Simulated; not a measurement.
CH4BMg: results and run times by method

CH4BMg has 7 atoms, and is taken here as neutral and with spin multiplicity 2. A run at the CCSD(T)/def2-TZVPP level (150 basis functions) needed 68 s, on 2 threads of an Intel Xeon Platinum 8488C (Sapphire Rapids). Every run below took under five minutes.

Neighbour distances: Mg–B 2.18 Å, B–C 1.53 Å, Mg–H 1.71 Å, C–H 1.10 Å. Single points, computed with an electronic-structure code. Settings: def2-TZVPP (150 functions); unrestricted. Hardware for each run: 2 threads of an Intel Xeon Platinum 8488C (Sapphire Rapids).

Method     Energy (hartree)  Correlation energy (hartree)  Wall time  Notes
PBE-D4     −265.12233        –                             5.5 s
r²SCAN-D4  −265.27863        –                             10 s
B3LYP-D4   −265.38834        –                             7.5 s
PBE0-D4    −265.15706        –                             8.5 s
ωB97M-V    −265.29083        –                             22 s
CCSD(T)    −264.92616        −0.50992                      68 s       3 frozen orbitals

No ratio to PBE-D4 is drawn for the higher levels, because of different settings or searches for a lower state.

The CCSD(T) run was launched with:
    dft run in.yaml --threads 2 --pin off --events-out ev --progress --plain --max-ram 4352MiB

Times are wall-clock times, each measured once on a host shared with other jobs, which makes it rough. The times of the program are those of a development build of December 2026. Unless noted, its times include a search for a lower state from other starts. The results hold for the settings shown, and need not be converged.
